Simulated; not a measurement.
Timings for AlSi2H6O2F: LDA, CCSD(T) and more

AlSi2H6O2F (SMILES [F][Al]([O][SiH3])[O][SiH3]) has 12 atoms, and is taken here as neutral and with spin multiplicity 1. A run at the CCSD(T)/def2-TZVPP level (303 basis functions) took 4.6 min, on 4 threads of an Intel Xeon Platinum 8259CL (Cascade Lake).

Neighbour distances: Al–F 1.64 Å, Si–O 1.63 Å, Al–O 1.66 Å, Si–H 1.49 Å. Single points, run with an electronic-structure code. Hardware for each run: 4 threads of an Intel Xeon Platinum 8259CL (Cascade Lake).

Method      Basis                       Energy (hartree)  Correlation energy (hartree)  HOMO–LUMO gap (eV)  Dipole (D)  Wall time  Notes
LDA         def2-TZVPP (303 functions)  −1070.60245       –                             5.26                –           2.0 s
BLYP-D4     def2-TZVPP (303 functions)  −1075.71416       –                             5.41                –           3.0 s
B97M-V      def2-TZVPP (303 functions)  −1075.44470       –                             5.97                –           10 s
r²SCAN-D4   def2-TZVPP (303 functions)  −1075.54233       –                             6.26                0.95        6.5 s      also forces
HSE06-D4    def2-TZVPP (303 functions)  −1075.08356       –                             7.00                –           5.5 s
PBE0-D4     def2-TZVPP (303 functions)  −1075.11454       –                             7.78                –           5.5 s
r²SCANh-D4  def2-TZVPP (303 functions)  −1075.52374       –                             7.08                –           7.5 s
PBE-QIDH    def2-TZVPP (303 functions)  −1074.83111       –                             –                   –           8.5 s      18 frozen orbitals
MP2         def2-QZVPP (561 functions)  −1074.05799       −1.12272                      –                   –           36 s       18 frozen orbitals
RPA@PBE     def2-TZVPP (303 functions)  −1074.50137       −1.69026                      –                   –           8.0 s      18 frozen orbitals
CCSD(T)     def2-TZVPP (303 functions)  −1074.00715       −1.11158                      –                   –           4.6 min    18 frozen orbitals

With matching settings and hardware, PBE-QIDH/def2-TZVPP took about 4.2 times as long as LDA/def2-TZVPP, RPA@PBE/def2-TZVPP about 4.0 times and CCSD(T)/def2-TZVPP about 140 times. No ratio to LDA/def2-TZVPP is drawn for r²SCAN-D4/def2-TZVPP or MP2/def2-QZVPP, since the runs differ in settings.

The CCSD(T)/def2-TZVPP run was launched with:
    dft run in.yaml --threads 4 --pin off --events-out ev --progress --plain --max-ram 11315MiB

Times are wall-clock times, each measured once on a host shared with other jobs, which makes it rough. The program was a development build of December 2026, and later builds may differ in speed. Unless noted, its times include a search for a lower state from other starts. The results hold for the settings shown, and need not be converged.
